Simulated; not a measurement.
# Timings for BGeNHCl2: HF and r²SCAN

BGeNHCl2 (SMILES B=[N][Ge]([Cl])[Cl]) has 6 atoms, and is taken here as neutral and with spin multiplicity 2. A run at the r²SCAN-D4/def2-SVP level (101 basis functions) finished in 3.3 s, on 2 threads of an Intel Xeon Platinum 8259CL (Cascade Lake). Every run below took under ten seconds.

Neighbour distances: Ge–Cl 2.18 Å, Ge–N 1.83 Å, B–N 1.26 Å, B–H 1.14 Å. Single points, run with an electronic-structure code. Settings: unrestricted. Each one ran with 2 threads of an Intel Xeon Platinum 8259CL (Cascade Lake).

| Method | Basis | Energy (hartree) | Wall time | Notes |
| --- | --- | --- | --- | --- |
| r²SCAN-D4 | def2-SVP (101 functions) | −3076.96680 | 3.3 s | no search from other starts |
| HF | STO-3G (47 functions) | −3039.73150 | 0.77 s |  |

No cost ratio is given, since the runs differ in settings.

The r²SCAN-D4/def2-SVP run was launched with `dft run input.yaml --threads 2 --pin off --max-ram 4350MiB --events-out events.jsonl --progress --plain --runs-dir runs`.

Times are wall-clock times, each measured once on a host shared with other jobs, which makes it rough. The times of the program are those of a development build of December 2026. Unless noted, its times include a search for a lower state from other starts. Results belong to these settings; their convergence is not shown here.
